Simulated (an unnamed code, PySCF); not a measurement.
# C3H11NO2Si: results and run times by method

C3H11NO2Si (SMILES CO[SiH](O)N(C)C) has 18 atoms, and is taken here as neutral and with spin multiplicity 1. A TDDFT calculation at the PBE0/def2-SVPD level (238 basis functions) took 41 s in PySCF, on 1 thread of an Intel Xeon Platinum 8488C (Sapphire Rapids).

Neighbour distances include: Si–O 1.63 Å, Si–N 1.71 Å, C–O 1.39 Å, C–N 1.44 Å. TDDFT calculations with polarisability, run with PySCF 2.14.0 (with in-house routines). Settings: density fitting. Each run used 1 thread of an Intel Xeon Platinum 8488C (Sapphire Rapids).
- BLYP (pcseg-1, 157 functions; 6 singlets and 5 triplets; Tamm–Dancoff): 26 s; lowest singlet excitation 5.28 eV, HOMO–LUMO gap 5.19 eV
- PBE0 (def2-SVPD, 238 functions; 6 singlets and 2 triplets): 41 s; lowest singlet excitation 5.84 eV, HOMO–LUMO gap 6.86 eV

No cost ratio is given, since the runs differ in settings.

Another geometry was used too. Neighbour distances include: Si–O 1.62 to 1.63 Å, Si–N 1.71 Å, C–O 1.40 Å, C–N 1.44 Å. Single point, run with the unnamed code. Settings: def2-SVP (157 functions); no search from other starts; r²SCAN-D4 on 4 threads of an Arm Neoverse V1. Result: energy −615.17714 hartree.

The r²SCAN-D4/def2-SVP run was launched with `dft run input.yaml --threads 4 --pin off --max-ram 7830MiB --events-out events.jsonl --progress --plain --runs-dir runs`.

Times are wall-clock times, each measured once on a shared host, where other jobs can slow it. The unnamed code was a development build of December 2026. The results hold for the settings shown, and need not be converged.
